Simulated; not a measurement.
# W3O9: results and run times by method

W3O9 has 12 atoms, and is taken here with a charge of −1 and with spin multiplicity 4, which need not be its ground state. A run at the MP2/def2-SVPD level (312 basis functions) needed 1.7 min, on 4 threads of an Intel Xeon at 2.5 GHz, building on an earlier run. Every run below took under five minutes.

Neighbour distances: W–W 3.26 to 3.30 Å, W–O 1.73 to 2.45 Å. Single points, computed with an electronic-structure code. Settings: unrestricted; no search from other starts; core potential; started from an earlier run. Each one ran with 4 threads of an Intel Xeon at 2.5 GHz.
- PBE-D4 (def2-SVP, 222 functions): 17 s; energy −877.86882 hartree
- B97M-V (def2-SVP, 222 functions): 58 s; energy −878.10358 hartree
- r²SCAN-D4 (def2-SVP, 222 functions): 35 s; energy −878.16807 hartree
- B3LYP-D4 (def2-SVP, 222 functions): 25 s; energy −878.41388 hartree
- PBE0-D4 (def2-SVP, 222 functions): 17 s; energy −877.58149 hartree
- MP2 (def2-SVPD, 312 functions; 9 frozen orbitals): 1.7 min; energy −875.74753 hartree, correlation energy −2.94115 hartree

No ratio to PBE-D4/def2-SVP is drawn for the higher levels, because of different settings or a start from an earlier run.

The MP2/def2-SVPD run was launched with `dft run in.yaml --threads 4 --pin off --events-out ev --progress --plain --max-ram 6963MiB`.

Each time is the wall time of a single run on a host shared with other jobs, which makes it rough. The program was a development build of December 2026, and later builds may differ in speed. Results belong to these settings; their convergence is not shown here.
